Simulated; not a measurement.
# Timings for CBClO: HF and r²SCAN

CBClO (SMILES Cl[B-]1=[C+]O1) has 4 atoms, and is taken here as neutral and with spin multiplicity 1. A run at the r²SCAN-D4/def2-SVP level (60 basis functions) finished in 0.79 s, on 2 threads of an Arm Neoverse V1.

Neighbour distances: B–Cl 1.68 Å, C–O 1.31 Å, B–O 1.39 Å, B–C 1.50 Å. Single points, run with an electronic-structure code. Hardware for each run: 2 threads of an Arm Neoverse V1.

| Method | Basis | Energy (hartree) | Wall time | Notes |
| --- | --- | --- | --- | --- |
| r²SCAN-D4 | def2-SVP (60 functions) | −597.94548 | 0.79 s | no search from other starts |
| HF | STO-3G (24 functions) | −590.12477 | 0.08 s |  |

No ratio is drawn from the two times, since the runs differ in settings.

The r²SCAN-D4/def2-SVP run was launched with `dft run input.yaml --threads 2 --pin off --max-ram 4350MiB --events-out events.jsonl --progress --plain --runs-dir runs`.

Times are wall-clock times, each measured once on a host shared with other jobs, which makes it rough. The program was a development build of December 2026, and later builds may differ in speed. Unless noted, its times include a search for a lower state from other starts. The results hold for the settings shown, and need not be converged.
